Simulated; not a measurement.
# What PBE and CCSD(T) cost for Al2Sb

Al2Sb has 3 atoms, and is taken here with a charge of +1 and with spin multiplicity 1. A run at the CCSD(T)/def2-TZVPP level (134 basis functions) needed 11 s, on 4 threads of an Arm Neoverse V1, building on an earlier run. Every run below took under a minute.

Neighbour distances: Al–Sb 2.64 Å. No bond of normal length joins AlSb and Al, which come within 3.03 Å. Single points, computed with an electronic-structure code. Settings: no search from other starts; core potential; started from an earlier run. Each run used 4 threads of an Arm Neoverse V1.
- PBE-D4 (def2-TZVP, 124 functions; also forces): 7.0 s; energy −724.53827 hartree
- r²SCAN-D4 (def2-TZVP, 124 functions): 8.5 s; energy −724.82665 hartree
- B3LYP-D4 (def2-TZVP, 124 functions): 4.1 s; energy −724.93856 hartree, HOMO–LUMO gap 0.72 eV
- PBE0-D4 (def2-TZVP, 124 functions): 4.4 s; energy −724.58464 hartree, HOMO–LUMO gap 1.13 eV
- ωB97M-V (def2-TZVP, 124 functions): 13 s; energy −724.74405 hartree, HOMO–LUMO gap 5.04 eV
- CCSD(T) (def2-TZVPP, 134 functions; 14 frozen orbitals): 11 s; energy −723.27123 hartree, correlation energy −0.44000 hartree

No ratio to PBE-D4/def2-TZVP is drawn for the higher levels, since the runs differ in settings.

The CCSD(T)/def2-TZVPP run was launched with `dft run in.yaml --threads 4 --pin off --events-out ev --progress --plain --max-ram 3916MiB`.

Each time is the wall time of a single run on a shared host, where other jobs can slow it. The times of the program are those of a development build of December 2026. Results belong to these settings; their convergence is not shown here.
